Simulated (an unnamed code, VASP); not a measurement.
# What r²SCAN cost for Ta10N10

The system is a slab of composition Ta10N10. A relaxation of the atoms at the r²SCAN+rVV10 level (20 atoms, 12×7×1 k mesh) needed 5.0 min in the unnamed code, on 4 threads of an Intel Xeon 6975P-C (Granite Rapids).

Starting cell: 20 atoms, edges of 2.873, 5.081 and 27.200 Å, angles of 90°. Relaxation of the atoms, computed with the unnamed code. Settings: plane waves to 500 eV with PAW (an earlier set); a 12×7×1 k mesh; no spin polarisation. r²SCAN+rVV10 took 5.0 min on 4 threads of an Intel Xeon 6975P-C (Granite Rapids). Result: no gap.

Another structure of this composition: 20 atoms, edges of 2.924, 6.443 and 25.619 Å, angles of 90°, 90° and 103.1°. Single point with forces, stress and fields on a grid, run with VASP 6.6.1. Settings: plane waves to 520 eV with PAW (N, Ta_pv); a 12×6×1 k mesh; no spin polarisation; symmetry off; PBEsol. Result: no gap, largest force 0.057 eV/Å.

A busy host probably lengthened the run of PBEsol.

The r²SCAN+rVV10 run was launched with `dft run input.yaml --threads 4 --pin off --max-ram 10240MiB --backend cpu --events-out ev --progress --plain --runs-dir out`.

Each time is the wall time of a single run on a host shared with other jobs, which makes it rough. The unnamed code was a development build of December 2026, and later builds may differ in speed. The results hold for the settings shown, and need not be converged.
